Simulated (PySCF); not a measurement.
# AcH2 at 2 levels of theory: results, times and hardware

AcH2 has 3 atoms, and is taken here with a charge of +1 and with spin multiplicity 1. A run at the TPSS level (97 basis functions) took 4.7 s in PySCF, on 2 threads of an Intel Xeon 6975P-C (Granite Rapids), building on an earlier run.

Neighbour distances: Ac–H 2.09 Å. Single points with forces, computed with PySCF 2.14.0. Settings: Ac Stuttgart RSC 1997 with ECP60, H def2-SVP (97 functions); density fitting; started from an earlier run. Each run used 2 threads of an Intel Xeon 6975P-C (Granite Rapids).

| Method | Energy (hartree) | HOMO–LUMO gap (eV) | Wall time |
| --- | --- | --- | --- |
| BLYP | −376.46706 | 2.63 | 3.7 s |
| TPSS | −376.39664 | 3.14 | 4.7 s |

No cost ratio is given, because of a start from an earlier run.

The TPSS run was launched with `OMP_NUM_THREADS=2 python run.py`.

Times are wall-clock times, each measured once on a host shared with other jobs, which makes it rough. Results belong to these settings; their convergence is not shown here.
